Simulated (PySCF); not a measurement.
# How long does PBE0 take for C4H3F2NOS?

C4H3F2NOS (SMILES COc1nsc(F)c1F) has 12 atoms, and is taken here as neutral and with spin multiplicity 1. An NMR calculation at the PBE0/pcSseg-1 level (175 basis functions) finished in 23 s in PySCF, on 1 thread of an Arm Neoverse V1. Every run below took under a minute.

Neighbour distances include: N–S 1.64 Å, C–S 1.72 Å, C–F 1.32 to 1.33 Å, C–O 1.33 to 1.42 Å. NMR calculations, run with PySCF 2.14.0 (with in-house routines). Settings: density fitting. Each run used 1 thread of an Arm Neoverse V1.
- KT2 (3-21G, 91 functions): 12 s; mean C shielding 96.4 ppm, mean H shielding 28.68 ppm, HOMO–LUMO gap 4.53 eV
- PBE0 (pcSseg-1, 175 functions; also field gradients): 23 s; mean C shielding 53.0 ppm, mean H shielding 27.49 ppm, HOMO–LUMO gap 6.38 eV

No ratio is drawn from the two times, since the runs differ in settings.

Each time is the wall time of a single run on a shared host, where other jobs can slow it. The results hold for the settings shown, and need not be converged.
